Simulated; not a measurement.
# Timings for GaSi2H4OF: HF and r²SCAN

GaSi2H4OF has 9 atoms, and is taken here as neutral and with spin multiplicity 1. A run at the r²SCAN-D4/def2-SVP level (116 basis functions) finished in 1.8 s, on 2 threads of an Intel Xeon 6975P-C (Granite Rapids). Every run below took under ten seconds.

Neighbour distances include: Ga–Si 2.38 to 2.78 Å, Ga–F 1.82 Å, Ga–O 2.23 Å, Si–O 1.52 Å. Single points, computed with an electronic-structure code. Each one ran with 2 threads of an Intel Xeon 6975P-C (Granite Rapids).

| Method | Basis | Energy (hartree) | HOMO–LUMO gap (eV) | Wall time | Notes |
| --- | --- | --- | --- | --- | --- |
| r²SCAN-D4 | def2-SVP (116 functions) | −2680.65478 | 3.79 | 1.8 s | no search from other starts |
| HF | STO-3G (50 functions) | −2646.28708 | – | 0.30 s |  |

No ratio is drawn from the two times, since the runs differ in settings.

The r²SCAN-D4/def2-SVP run was launched with `dft run input.yaml --threads 2 --pin off --max-ram 4350MiB --events-out events.jsonl --progress --plain --runs-dir runs`.

Times are wall-clock times, each measured once on a shared host, where other jobs can slow it. The program was a development build of December 2026, and later builds may differ in speed. Unless noted, its times include a search for a lower state from other starts. Results belong to these settings; their convergence is not shown here.
